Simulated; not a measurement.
C6H4N2O2: results and run times by method

C6H4N2O2 (SMILES O=Cc1nccnc1C=O) has 14 atoms, and is taken here as neutral and with spin multiplicity 1. A run at the CCSD(T)/def2-SVP level (160 basis functions) needed 3.4 min, on 2 threads of an Intel Xeon at 2.5 GHz (Skylake/Cascade Lake). Every run below took under five minutes.

Neighbour distances: C–O 1.20 Å, C–N 1.33 to 1.34 Å, C–C 1.40 to 1.51 Å, C–H 1.10 to 1.12 Å. Single points, run with an electronic-structure code. Hardware for each run: 2 threads of an Intel Xeon at 2.5 GHz (Skylake/Cascade Lake).

Method   Basis                       Energy (hartree)  Correlation energy (hartree)  Wall time  Notes
MP2      def2-TZVPP (366 functions)  −490.06964        −1.76633                      68 s       10 frozen orbitals
CCSD(T)  def2-SVP (160 functions)    −489.27475        −1.53244                      3.4 min    10 frozen orbitals

No ratio is drawn from the two times, since the runs differ in settings.

Another geometry was used too. Neighbour distances: C–O 1.20 Å, C–N 1.31 to 1.33 Å, C–C 1.40 to 1.48 Å, C–H 1.08 to 1.10 Å. Single point, run with an electronic-structure code. Settings: def2-SVP (160 functions); no search from other starts. r²SCAN-D4 took 7.2 s on 2 threads of an Intel Xeon at 2.5 GHz (Skylake/Cascade Lake). Result: energy −490.31893 hartree, HOMO–LUMO gap 2.58 eV.

The CCSD(T)/def2-SVP run was launched with:
    dft run input.yaml --threads 2 --pin off --max-ram 5220MiB --events-out events.jsonl --progress --plain --runs-dir runs

Each time is the wall time of a single run on a shared host, where other jobs can slow it. The program was a development build of December 2026, and later builds may differ in speed. Unless noted, its times include a search for a lower state from other starts. The results hold for the settings shown, and need not be converged.
